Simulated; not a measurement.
# Timings for C4H3BrS: HSE06 and B2PLYP

C4H3BrS has 9 atoms, and is taken here with a charge of +1 and with spin multiplicity 2. A run at the B2PLYP/6-31G level (82 basis functions) finished in 6.0 s, on 4 threads of an Arm Neoverse V1. Every run below took under ten seconds.

Neighbour distances: C–Br 1.86 Å, C–S 1.71 Å, C–C 1.36 to 1.42 Å, C–H 1.08 Å. Single point, run with an electronic-structure code. Settings: 6-31G (82 functions); unrestricted. B2PLYP (18 frozen orbitals) took 6.0 s on 4 threads of an Arm Neoverse V1. Result: energy −3124.96366 hartree.

Another geometry was used too. Neighbour distances: C–Br 1.96 Å, C–S 1.79 to 1.80 Å, C–C 1.43 to 1.49 Å, C–H 1.13 to 1.14 Å. The geometry need not be a minimum. Single point, run with an electronic-structure code. Settings: 6-31G (82 functions); unrestricted; no search from other starts; density fitting. HSE06-D3(BJ) took 1.8 s on 4 threads of an Arm Neoverse V1. Result: energy −3125.14369 hartree.

The B2PLYP run was launched with `dft run in.yaml --threads 4 --pin off --events-out ev --progress --plain --max-ram 10444MiB`.

Times are wall-clock times, each measured once on a shared host, where other jobs can slow it. The program was a development build of December 2026, and later builds may differ in speed. Unless noted, its times include a search for a lower state from other starts. The results hold for the settings shown, and need not be converged.
